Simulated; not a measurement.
# Timings for GaBGeSiH4: HF and r²SCAN

GaBGeSiH4 has 8 atoms, and is taken here as neutral and with spin multiplicity 1. A run at the r²SCAN-D4/def2-SVP level (116 basis functions) finished in 1.3 s, on 2 threads of an Intel Xeon 6975P-C (Granite Rapids). Every run below took under ten seconds.

Neighbour distances include: Ga–Ge 2.76 Å, Ge–Si 2.33 Å, B–Si 1.89 Å, Ge–H 1.67 Å. No bond of normal length joins GaBGeSiH3 and H, which come within 2.00 Å. Single points, computed with an electronic-structure code. Each one ran with 2 threads of an Intel Xeon 6975P-C (Granite Rapids).
- r²SCAN-D4 (def2-SVP, 116 functions; no search from other starts): 1.3 s; energy −4317.80187 hartree, HOMO–LUMO gap 1.71 eV
- HF (STO-3G, 54 functions): 1.3 s; energy −4264.64682 hartree

No ratio is drawn from the two times, since the runs differ in settings.

The r²SCAN-D4/def2-SVP run was launched with `dft run input.yaml --threads 2 --pin off --max-ram 4350MiB --events-out events.jsonl --progress --plain --runs-dir runs`.

Each time is the wall time of a single run on a host shared with other jobs, which makes it rough. The program was a development build of December 2026, and later builds may differ in speed. Unless noted, its times include a search for a lower state from other starts. The results hold for the settings shown, and need not be converged.
